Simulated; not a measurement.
The cost of calculations on C2H8OSn

C2H8OSn (SMILES C[CH2][SnH-][OH2+]) has 12 atoms, and is taken here as neutral and with spin multiplicity 1. A run at the CCSD(T)/def2-SVP level (108 basis functions) finished in 16 s, on 2 threads of an Arm Neoverse V1. Every run below took under a minute.

Neighbour distances include: Sn–O 2.48 Å, Sn–C 2.26 Å, C–C 1.53 Å, Sn–H 1.80 Å. Single points, computed with an electronic-structure code. Settings: core potential. Hardware for each run: 2 threads of an Arm Neoverse V1.

Method   Basis                       Energy (hartree)  Correlation energy (hartree)  HOMO–LUMO gap (eV)  Dipole (D)  Wall time  Notes
PBE0     def2-TZVPD (242 functions)  −370.41709        –                             4.22                2.80        11 s       also forces
MP2      def2-TZVPP (255 functions)  −369.58824        −0.94189                      –                   –           8.7 s      7 frozen orbitals
CCSD(T)  def2-SVP (108 functions)    −369.13014        −0.67203                      –                   –           16 s       7 frozen orbitals

No ratio to PBE0/def2-TZVPD is drawn for MP2/def2-TZVPP or CCSD(T)/def2-SVP, since the runs differ in settings.

Another geometry was used too. Neighbour distances include: Sn–O 2.53 Å, Sn–C 2.29 Å, C–C 1.53 Å, Sn–H 1.83 Å. Single point, computed with an electronic-structure code. Settings: def2-SVP (108 functions); no search from other starts; core potential. r²SCAN-D4 took 2.2 s on 2 threads of an Arm Neoverse V1. Result: energy −370.39145 hartree.

The CCSD(T)/def2-SVP run was launched with:
    dft run input.yaml --threads 2 --pin off --max-ram 4350MiB --events-out events.jsonl --progress --plain --runs-dir runs

Each time is the wall time of a single run on a shared host, where other jobs can slow it. The program was a development build of December 2026, and later builds may differ in speed. Unless noted, its times include a search for a lower state from other starts. Results belong to these settings; their convergence is not shown here.
